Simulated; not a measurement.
What PBE and CCSD(T) cost for Li9Si

Li9Si has 10 atoms, and is taken here with a charge of −1 and with spin multiplicity 1. A run at the CCSD(T)/def2-TZVPD level (196 basis functions) needed 2.4 min, on 4 threads of an Arm Neoverse V1, building on an earlier run. Every run below took under five minutes.

Neighbour distances: Li–Si 2.40 to 2.55 Å, Li–Li 2.77 to 3.18 Å. No bond of normal length joins Li2, Li6Si and Li, which come within 3.20 Å. Single points, run with an electronic-structure code. Settings: def2-TZVPD (196 functions); no search from other starts; started from an earlier run. Each run used 4 threads of an Arm Neoverse V1.

Method      Energy (hartree)  Correlation energy (hartree)  HOMO–LUMO gap (eV)  Wall time  Notes
PBE-D4      −356.90671        –                             0.44                3.5 s      also forces
r²SCAN-D4   −357.16898        –                             0.52                9.0 s
PBE0-D4     −356.95985        –                             1.06                4.0 s
r²SCAN0-D4  −357.15535        –                             1.10                9.5 s
B2PLYP      −357.03895        –                             –                   13 s       5 frozen orbitals
CCSD(T)     −356.62857        −0.65271                      –                   2.4 min    5 frozen orbitals

No ratio to PBE-D4 is drawn for the higher levels, since the runs differ in settings. The highest filled level lies above zero in at least one run, where the extra charge is then held only by the finite basis.

The CCSD(T) run was launched with:
    dft run in.yaml --threads 4 --pin off --events-out ev --progress --plain --max-ram 3916MiB

Times are wall-clock times, each measured once on a shared host, where other jobs can slow it. The program was a development build of December 2026, and later builds may differ in speed. The results hold for the settings shown, and need not be converged.
